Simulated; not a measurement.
# Si2N at 12 levels of theory: results, times and hardware

Si2N has 3 atoms, and is taken here with a charge of +1 and with spin multiplicity 5, which need not be its ground state. A run at the CCSDT(Q)/cc-pVTZ level (98 basis functions) took 45 s, on one NVIDIA H100 GPU and 2 threads of an AMD EPYC 7R13 (Zen 3).

Neighbour distances: Si–Si 2.24 Å, Si–N 1.66 Å. Single points, run with an electronic-structure code.

| Method | Basis | Energy (hartree) | Correlation energy (hartree) | Wall time | Hardware | Notes |
| --- | --- | --- | --- | --- | --- | --- |
| BLYP | cc-pVTZ (98 functions) | −633.23226 | – | 14 s | 1 × NVIDIA H100 + 2 threads, AMD EPYC 7R13 (Zen 3) | unrestricted |
| PBE | cc-pVTZ (98 functions) | −632.87523 | – | 11 s | 1 × NVIDIA H100 + 2 threads, AMD EPYC 7R13 (Zen 3) | unrestricted |
| r²SCAN | cc-pVTZ (98 functions) | −633.14511 | – | 12 s | 1 × NVIDIA H100 + 2 threads, AMD EPYC 7R13 (Zen 3) | unrestricted; also forces |
| HF | cc-pVTZ (98 functions) | −631.90633 | – | 12 s | 1 thread, AMD EPYC 7R13 (Zen 3) | unrestricted |
| B3LYP | cc-pVTZ (98 functions) | −633.26065 | – | 8.0 s | 1 × NVIDIA H100 + 2 threads, AMD EPYC 7R13 (Zen 3) | unrestricted |
| PBE0 | cc-pVTZ (98 functions) | −632.92259 | – | 14 s | 1 × NVIDIA H100 + 2 threads, AMD EPYC 7R13 (Zen 3) | unrestricted; also forces |
| ωB97M-V | cc-pVTZ (98 functions) | −633.17708 | – | 13 s | 1 × NVIDIA H100 + 2 threads, AMD EPYC 7R13 (Zen 3) | unrestricted; also forces |
| B2PLYP | cc-pVTZ (98 functions) | −632.94620 | – | 12 s | 1 × NVIDIA H100 + 2 threads, AMD EPYC 7R13 (Zen 3) | 11 frozen orbitals; unrestricted |
| RPA@PBE | cc-pVTZ (98 functions) | −632.40267 | −0.58897 | 18 s | 1 × NVIDIA H100 + 2 threads, AMD EPYC 7R13 (Zen 3) | 11 frozen orbitals; unrestricted |
| CCSD(T) | cc-pVTZ (98 functions) | −632.22612 | −0.31978 | 27 s | 1 × NVIDIA H100 + 2 threads, AMD EPYC 7R13 (Zen 3) | 11 frozen orbitals; unrestricted; also forces |
| CCSD(T) | def2-QZVPP (197 functions) | −632.25745 | −0.33772 | 3.9 min | 4 threads, Arm Neoverse V1 | 11 frozen orbitals; unrestricted |
| CCSDT(Q) | cc-pVTZ (98 functions) | −632.22995 | −0.32360 | 45 s | 1 × NVIDIA H100 + 2 threads, AMD EPYC 7R13 (Zen 3) | 11 frozen orbitals; unrestricted |
| CCSDTQ | STO-3G (23 functions) | −624.68559 | −0.17455 | 70 s | 1 thread, Arm Neoverse N1 | 11 frozen orbitals; restricted open-shell |

No ratio to PBE/cc-pVTZ is drawn for the higher levels, because of different hardware or settings or searches for a lower state. CCSDT(Q)/cc-pVTZ lies 3.83 millihartree below CCSD(T)/cc-pVTZ. The T1 diagnostic reaches 0.089, so coupled cluster is less dependable here than usual.

The CCSDT(Q)/cc-pVTZ run was launched with `dft run in.yaml --threads 2 --pin off --events-out ev --progress --plain --max-ram 24576MiB --backend cuda --devices 0, --max-vram 18GiB`.

Times are wall-clock times, each measured once on a shared host, where other jobs can slow it. Other jobs may have used the GPU too. The program was a development build of December 2026, and later builds may differ in speed. Unless noted, its times include a search for a lower state from other starts. The results hold for the settings shown, and need not be converged.
